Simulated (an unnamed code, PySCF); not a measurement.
# C4H7N3 at 3 levels of theory: results, times and hardware

C4H7N3 (SMILES Cc1nn[nH]c1C) has 14 atoms, and is taken here as neutral and with spin multiplicity 1.

Neighbour distances include: N–N 1.28 to 1.33 Å, C–N 1.35 to 1.36 Å, C–C 1.38 to 1.49 Å, N–H 1.01 Å. Single points, computed with the unnamed code. Each one ran with 4 threads of an Arm Neoverse V1.

| Method | Basis | Energy (hartree) | Wall time | Notes |
| --- | --- | --- | --- | --- |
| r²SCAN-D4 | def2-SVP (133 functions) | −320.44778 | 1.8 s | no search from other starts |
| HF | STO-3G (42 functions) | −314.88656 | 0.16 s |  |

No ratio is drawn from the two times, since the runs differ in settings.

Neighbour distances include: N–N 1.28 to 1.33 Å, C–N 1.35 to 1.36 Å, C–C 1.38 to 1.49 Å, N–H 1.01 Å. NMR calculation with field gradients and fields on a grid, computed with PySCF 2.14.0 (with in-house routines). Settings: pcSseg-1 (154 functions); density fitting; PBE0. Result: mean C shielding 112.4 ppm, mean H shielding 28.06 ppm, HOMO–LUMO gap 7.09 eV.

The r²SCAN-D4/def2-SVP run was launched with `dft run input.yaml --threads 4 --pin off --max-ram 7830MiB --events-out events.jsonl --progress --plain --runs-dir runs`.

Times are wall-clock times, each measured once on a shared host, where other jobs can slow it. The unnamed code was a development build of December 2026, and later builds may differ in speed. Unless noted, its times include a search for a lower state from other starts. The results hold for the settings shown, and need not be converged.
